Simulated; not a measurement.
Cu27N: results and run times by method

The system is a slab of composition Cu27N. A run at the r²SCAN+rVV10 level (28 atoms, 4×4×1 k mesh) needed 91 s, on 8 threads of an AMD EPYC 9R45 (Zen 5). Every run below took under five minutes.

Cell: 28 atoms, edges of 7.658, 7.658 and 20.668 Å, angles of 90°, 90° and 60°. Single points with forces, computed with an electronic-structure code. Settings: a 4×4×1 k mesh; no spin polarisation. Each run used 8 threads of an AMD EPYC 9R45 (Zen 5).

Method         Basis        Gap (eV)  Largest force (eV/Å)  Wall time
LDA            PAW, 420 eV  none      0.986                 25 s
revPBE-D3(BJ)  PAW, 420 eV  none      0.196                 23 s
r²SCAN+rVV10   PAW, 500 eV  none      0.460                 91 s

No ratio to LDA is drawn for r²SCAN+rVV10, since the runs differ in settings.

The r²SCAN+rVV10 run was launched with:
    dft run input.yaml --threads 8 --pin off --max-ram 15360MiB --backend cpu --events-out ev --progress --plain --runs-dir out

Times are wall-clock times, each measured once on a shared host, where other jobs can slow it. The program was a development build of December 2026, and later builds may differ in speed. Results belong to these settings; their convergence is not shown here.
